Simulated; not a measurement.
# BSiNH6Cl2 at 2 levels of theory: results, times and hardware

BSiNH6Cl2 has 11 atoms, and is taken here as neutral and with spin multiplicity 1. A geometry optimisation at the r²SCAN-D4/6-31G* level (99 basis functions) finished in 37 s, on 4 threads of an Arm Neoverse V1. Every run below took under a minute.

Neighbour distances at the start: B–Cl 1.76 to 1.77 Å, B–N 1.46 Å, Si–H 1.47 to 1.49 Å, N–H 1.01 Å. No bond of normal length joins BNH2Cl2 and SiH4, which come within 2.23 Å. Geometry optimisation, run with an electronic-structure code. Settings: 6-31G* (99 functions). r²SCAN-D4 took 37 s on 4 threads of an Arm Neoverse V1. Result: energy −1293.02444 hartree, dipole 3.15 D.

Neighbour distances at the start: B–Cl 1.77 to 1.78 Å, B–N 1.47 Å, Si–H 1.47 to 1.51 Å, N–H 1.02 Å. No bond of normal length joins BNH2Cl2 and SiH4, which come within 2.26 Å. Geometry optimisation, run with an electronic-structure code. Settings: 6-31G* (99 functions). PBE took 9.0 s on 2 threads of an Intel Xeon 6975P-C (Granite Rapids). Result: energy −1292.50940 hartree, dipole 3.13 D.

The r²SCAN-D4 run was launched with `dft run input.yaml --threads 4 --pin off --max-ram 5120MiB --backend cpu --events-out ev --progress --plain --runs-dir out`.

Each time is the wall time of a single run on a shared host, where other jobs can slow it. The program was a development build of December 2026, and later builds may differ in speed. Unless noted, its times include a search for a lower state from other starts. Results belong to these settings; their convergence is not shown here.
